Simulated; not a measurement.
# Timings for C4H9F: PBEsol and ωB97M-V

C4H9F has 14 atoms, and is taken here with a charge of +1 and with spin multiplicity 2. A run at the ωB97M-V/def2-SVP level (115 basis functions) needed 30 s, on 4 threads of an Arm Neoverse V1. Every run below took under a minute.

Neighbour distances: C–F 1.39 Å, C–C 1.51 to 1.52 Å, C–H 1.09 to 1.10 Å. Single points with forces, computed with an electronic-structure code. Hardware for each run: 4 threads of an Arm Neoverse V1.
- PBEsol (def2-SVPD, 175 functions; restricted open-shell): 24 s; energy −255.81052 hartree
- ωB97M-V (def2-SVP, 115 functions; unrestricted): 30 s; energy −256.93860 hartree

No cost ratio is given, since the runs differ in settings.

The ωB97M-V/def2-SVP run was launched with `dft run in.yaml --threads 4 --pin off --events-out ev --progress --plain --max-ram 10444MiB`.

Times are wall-clock times, each measured once on a host shared with other jobs, which makes it rough. The times of the program are those of a development build of December 2026. Unless noted, its times include a search for a lower state from other starts. The results hold for the settings shown, and need not be converged.
